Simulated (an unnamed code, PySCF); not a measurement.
# C4H11AlO: results and run times by method

C4H11AlO (SMILES CCCC[O][AlH2]) has 17 atoms, and is taken here as neutral and with spin multiplicity 1. A run at the CCSD(T)/def2-SVP level (143 basis functions) finished in 28 s in the unnamed code, on 4 threads of an Arm Neoverse V1.

Neighbour distances include: Al–O 1.70 Å, C–O 1.40 Å, C–C 1.52 to 1.53 Å, Al–H 1.58 to 1.59 Å. Single points, run with the unnamed code. Each one ran with 4 threads of an Arm Neoverse V1.

| Method | Basis | Energy (hartree) | Correlation energy (hartree) | Wall time | Notes |
| --- | --- | --- | --- | --- | --- |
| MP2 | def2-TZVPP (351 functions) | −475.81386 | −1.02134 | 9.9 s | 10 frozen orbitals |
| CCSD(T) | def2-SVP (143 functions) | −475.37066 | −0.92527 | 28 s | 10 frozen orbitals |

No ratio is drawn from the two times, since the runs differ in settings.

Another geometry was used too. Neighbour distances include: Al–O 1.64 Å, C–O 1.40 Å, C–C 1.53 Å, Al–H 1.53 Å. NMR calculation with field gradients, run with PySCF 2.14.0 (with in-house routines). Settings: pcSseg-1 (164 functions); density fitting; continuum solvent, tetrahydrofuran; mPW1PW91. Result: mean C shielding 145.7 ppm, mean H shielding 29.19 ppm, HOMO–LUMO gap 7.09 eV.

Another geometry was used too. Neighbour distances include: Al–O 1.64 Å, C–O 1.40 Å, C–C 1.52 to 1.53 Å, Al–H 1.53 Å. Single point, computed with the unnamed code. Settings: def2-SVP (143 functions); no search from other starts. r²SCAN-D4 took 2.0 s on 4 threads of an Arm Neoverse V1. Result: energy −476.30746 hartree.

The CCSD(T)/def2-SVP run was launched with `dft run input.yaml --threads 4 --pin off --max-ram 7830MiB --events-out events.jsonl --progress --plain --runs-dir runs`.

Each time is the wall time of a single run on a host shared with other jobs, which makes it rough. The unnamed code was a development build of December 2026, and later builds may differ in speed. Unless noted, its times include a search for a lower state from other starts. Results belong to these settings; their convergence is not shown here.
